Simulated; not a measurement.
What PBE and HSE06 cost for Si11N15Cl

The system is a supercell of composition Si11N15Cl. A run at the HSE06 level (27 atoms, 1×1×1 shifted k mesh) took 25 s, on 8 threads of an Arm Neoverse V2, building on an earlier run.

Cell: 27 atoms, edges of 7.663, 7.663 and 5.852 Å, angles of 90°, 90° and 120°, 11.02 Å³ per atom. Single points with forces, run with an electronic-structure code. Settings: a 1×1×1 shifted k mesh; spin-polarised; total moment held. Hardware for each run: 8 threads of an Arm Neoverse V2.

Method  Basis                         Gap (eV)  Largest force (eV/Å)  Net moment (μB)  Wall time  Notes
PBE     PAW (an earlier set), 550 eV  0.42      0.023                 2.00             5.1 s
r²SCAN  PAW (an earlier set), 500 eV  0.58      0.524                 2.00             8.7 s
HSE06   PAW (an earlier set), 420 eV  1.39      1.037                 2.00             25 s       started from an earlier run; also populations, field gradients and analysis of states

No ratio to PBE is drawn for r²SCAN or HSE06, since the runs differ in settings. At one k point in this cell, the results of HSE06 may be off.

The HSE06 run was launched with:
    dft run input.yaml --threads 8 --pin off --max-ram 19783MiB --backend cpu --events-out ev --progress --plain --runs-dir out

Times are wall-clock times, each measured once on a shared host, where other jobs can slow it. The times of the program are those of a development build of December 2026. With spin, its times can include a search for a lower state. Gaps lie between the cell's highest filled and lowest empty level on the k mesh. The 1×1×1 mesh is coarse, and a denser one would cost more. The results hold for the settings shown, and need not be converged.
